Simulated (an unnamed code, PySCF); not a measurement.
# C4H4Cl2O at 4 levels of theory: results, times and hardware

C4H4Cl2O (SMILES CC=C(Cl)C(=O)Cl) has 11 atoms, and is taken here as neutral and with spin multiplicity 1. A run at the CCSD(T)/def2-SVP level (126 basis functions) finished in 24 s in the unnamed code, on 2 threads of an Intel Xeon at 2.7 GHz.

Neighbour distances: C–Cl 1.74 to 1.79 Å, C–O 1.20 Å, C–C 1.36 to 1.49 Å, C–H 1.10 Å. Single points, run with the unnamed code. Each one ran with 2 threads of an Intel Xeon at 2.7 GHz.
- MP2 (def2-TZVPP, 295 functions; 15 frozen orbitals): 13 s; energy −1149.00014 hartree, correlation energy −1.25534 hartree
- CCSD(T) (def2-SVP, 126 functions; 15 frozen orbitals): 24 s; energy −1148.23859 hartree, correlation energy −1.07288 hartree

No ratio is drawn from the two times, since the runs differ in settings.

Another geometry was used too. Neighbour distances: C–Cl 1.73 to 1.76 Å, C–O 1.19 Å, C–C 1.34 to 1.48 Å, C–H 1.08 to 1.09 Å. NMR calculation with field gradients and a triplet excitation, computed with PySCF 2.14.0 (with in-house routines). Settings: pcSseg-1 (153 functions); density fitting; HSE06. Result: mean C shielding 62.7 ppm, mean H shielding 28.05 ppm, HOMO–LUMO gap 4.71 eV.

Another geometry was used too. Neighbour distances: C–Cl 1.74 to 1.77 Å, C–O 1.18 Å, C–C 1.33 to 1.48 Å, C–H 1.08 to 1.09 Å. Single point, computed with the unnamed code. Settings: def2-SVP (126 functions); no search from other starts. r²SCAN-D4 took 3.6 s on 2 threads of an Intel Xeon at 2.7 GHz. Result: energy −1149.79240 hartree.

The CCSD(T)/def2-SVP run was launched with `dft run input.yaml --threads 2 --pin off --max-ram 4350MiB --events-out events.jsonl --progress --plain --runs-dir runs`.

Times are wall-clock times, each measured once on a host shared with other jobs, which makes it rough. The unnamed code was a development build of December 2026, and later builds may differ in speed. Unless noted, its times include a search for a lower state from other starts. Results belong to these settings; their convergence is not shown here.
